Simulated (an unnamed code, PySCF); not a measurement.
# B2H4 at 17 levels of theory: results, times and hardware

B2H4 (SMILES B[BH2-]) has 6 atoms, and is taken here with a charge of −1 and with spin multiplicity 4, which need not be its ground state. A run at the full CI/STO-3G level (14 basis functions) finished in 2.0 s in the unnamed code, on 1 thread of an Arm Neoverse V2.

Neighbour distances: B–B 1.58 Å, B–H 1.23 Å. Single points, computed with the unnamed code. Settings: STO-3G (14 functions); unrestricted. Each run used 1 thread of an Arm Neoverse V2.

| Method | Energy (hartree) | Correlation energy (hartree) | Wall time | Notes |
| --- | --- | --- | --- | --- |
| PBE | −50.93748 | – | 1.2 s |  |
| SVWN5 | −50.39911 | – | 0.70 s |  |
| r²SCAN | −51.00591 | – | 2.6 s |  |
| HF | −50.61960 | – | 0.06 s |  |
| HSE06 | −50.95268 | – | 1.6 s |  |
| PBE0 | −50.95795 | – | 1.2 s |  |
| ωB97M-V | −50.98681 | – | 15 s |  |
| B2PLYP | −50.91056 | – | 1.4 s | 2 frozen orbitals |
| MP2 | −50.67316 | −0.05356 | 0.06 s | 2 frozen orbitals |
| RPA@PBE | −50.75194 | −0.14653 | 1.4 s | 2 frozen orbitals |
| CCSD(T) | −50.70399 | −0.08439 | 0.14 s | 2 frozen orbitals |
| CCSDT | −50.70426 | −0.08466 | 0.40 s | 2 frozen orbitals |
| CCSDT(Q) | −50.70424 | −0.08464 | 0.56 s | 2 frozen orbitals |
| CCSDTQ | −50.70422 | −0.08462 | 15 s | 2 frozen orbitals |
| full CI | −50.70413 | – | 2.0 s | 2 frozen orbitals |

No ratio to PBE is drawn for the higher levels, because of different settings or searches for a lower state. CCSDTQ lies 0.23 millihartree below CCSD(T).

The geometry is the same as above. Single points, computed with PySCF 2.14.0. Settings: STO-6G (14 functions); unrestricted. Each run used 1 thread of an Intel Xeon Platinum 8259CL (Cascade Lake).

| Method | Energy (hartree) | Correlation energy (hartree) | Notes |
| --- | --- | --- | --- |
| PBE | −51.46123 | – |  |
| r²SCAN | −51.53110 | – |  |
| B3LYP | −51.57440 | – |  |
| B2PLYP | −51.43414 | – | 2 frozen orbitals |
| MP2 | −51.19216 | −0.05399 | 2 frozen orbitals |
| CISD | −51.21931 | −0.08114 | 2 frozen orbitals |
| CCSD(T) | −51.22324 | −0.08507 | 2 frozen orbitals |
| CCSDT | −51.22352 | −0.08535 | 2 frozen orbitals |

The highest filled level lies above zero in at least one run, where the extra charge is then held only by the finite basis. CCSDT lies 0.28 millihartree below CCSD(T).

The full CI/STO-3G run was launched with `dft run in.yaml --threads 1 --pin off --max-ram 2610MiB --events-out events.jsonl --progress --plain --runs-dir runs`.

Each time is the wall time of a single run on a host shared with other jobs, which makes it rough. The times of the unnamed code are those of a development build of December 2026. Unless noted, its times include a search for a lower state from other starts. Results belong to these settings; their convergence is not shown here.
